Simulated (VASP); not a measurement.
Timings for Mg2Ag2Cu2As2S2: PBE and r²SCAN

The system is an interface cell of composition Mg2Ag2Cu2As2S2. A run at the r²SCAN+U level (10 atoms, 5×5×2 shifted k mesh) needed 8.7 min in VASP, with 4 MPI ranks on an AMD EPYC 7R13 (Zen 3). Every run below took under ten minutes.

Cell: 10 atoms, edges of 3.910, 4.017 and 11.547 Å, angles of 92.2°, 92.1° and 89.9°. Single points with forces and stress, computed with VASP 6.6.1. Settings: a 5×5×2 shifted k mesh.

Method    Basis                            Gap (eV)  Largest force (eV/Å)  Net moment (μB)  Wall time  Hardware                                          Notes
PBE       PAW (Ag, As, Cu, Mg, S), 520 eV  none      2.686                 –                9.4 min    1 MPI rank, Intel Xeon Platinum 8375C (Ice Lake)  no spin polarisation
r²SCAN+U  PAW (Ag, As, Cu, Mg, S), 580 eV  none      2.661                 0.01             8.7 min    4 MPI ranks, AMD EPYC 7R13 (Zen 3)                U = 2.14 eV on Cu; spin-polarised; also populations and fields on a grid

No cost ratio is given, since the runs differ in hardware and settings. The forces show that the atoms are well away from equilibrium. The time of r²SCAN+U includes a first step with PBE, which took 2.8 min. A busy host probably lengthened the run of r²SCAN+U.

Each step of the r²SCAN+U run was launched with:
    mpirun -np 4 vasp_std > vasp.out

Each time is the wall time of a single run on a host shared with other jobs, which makes it rough. Results belong to these settings; their convergence is not shown here.
